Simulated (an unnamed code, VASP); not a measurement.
# The cost of calculations on CeCuSn

The system is a crystal of composition CeCuSn. A run at the r²SCAN level (6 atoms, 8×8×4 k mesh) finished in 43 s in the unnamed code, on 4 threads of an Arm Neoverse V2.

Starting cell: 6 atoms, space group P6_3mc, edges of 4.583, 4.583 and 7.687 Å, angles of 90°, 90° and 120°, 23.30 Å³ per atom. Relaxation of cell and atoms, computed with VASP 6.6.1. Further output: populations. Settings: plane waves to 600 eV with PAW (Ce, Cu, Sn_d); an 8×8×5 k mesh; spin-polarised; PBEsol+U (U = 5 eV on Ce). Result: relaxed volume 23.16 Å³/atom, no gap, net moment 2.04 μB.

Another cell: 6 atoms, space group P6_3mc, edges of 4.598, 4.598 and 7.762 Å, angles of 90°, 90° and 120°, 23.68 Å³ per atom. Single point with forces and stress, computed with the unnamed code. Settings: plane waves to 500 eV with PAW; an 8×8×4 k mesh; no spin polarisation. r²SCAN took 43 s on 4 threads of an Arm Neoverse V2. Result: no gap, pressure −2.4 GPa, largest force 0.306 eV/Å.

The r²SCAN run was launched with `dft run input.yaml --threads 4 --pin off --max-ram 7168MiB --backend cpu --events-out ev --progress --plain --runs-dir out`.

Each time is the wall time of a single run on a host shared with other jobs, which makes it rough. The times of the unnamed code are those of a development build of December 2026. Some runs may not have reached the lowest state. Results belong to these settings; their convergence is not shown here.
